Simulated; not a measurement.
# The cost of calculations on C2H8BeGe

C2H8BeGe (SMILES [BeH][CH2][GeH2][CH3]) has 12 atoms, and is taken here as neutral and with spin multiplicity 1. A run at the CCSD(T)/def2-SVP level (109 basis functions) needed 14 s, on 2 threads of an Arm Neoverse V1. Every run below took under a minute.

Neighbour distances include: Ge–C 1.98 Å, Be–C 1.67 Å, Ge–H 1.56 Å, C–H 1.09 to 1.10 Å. Single points, run with an electronic-structure code. Hardware for each run: 2 threads of an Arm Neoverse V1.

| Method | Basis | Energy (hartree) | Correlation energy (hartree) | HOMO–LUMO gap (eV) | Dipole (D) | Wall time | Notes |
| --- | --- | --- | --- | --- | --- | --- | --- |
| PBE0 | def2-TZVPD (222 functions) | −2172.40103 | – | 7.48 | 1.34 | 8.7 s | also forces |
| MP2 | def2-TZVPP (241 functions) | −2171.12090 | −0.69682 | – | – | 6.0 s | 11 frozen orbitals |
| CCSD(T) | def2-SVP (109 functions) | −2170.67659 | −0.62216 | – | – | 14 s | 11 frozen orbitals |

No ratio to PBE0/def2-TZVPD is drawn for MP2/def2-TZVPP or CCSD(T)/def2-SVP, since the runs differ in settings.

The CCSD(T)/def2-SVP run was launched with `dft run input.yaml --threads 2 --pin off --max-ram 4350MiB --events-out events.jsonl --progress --plain --runs-dir runs`.

Times are wall-clock times, each measured once on a host shared with other jobs, which makes it rough. The program was a development build of December 2026, and later builds may differ in speed. Unless noted, its times include a search for a lower state from other starts. The results hold for the settings shown, and need not be converged.
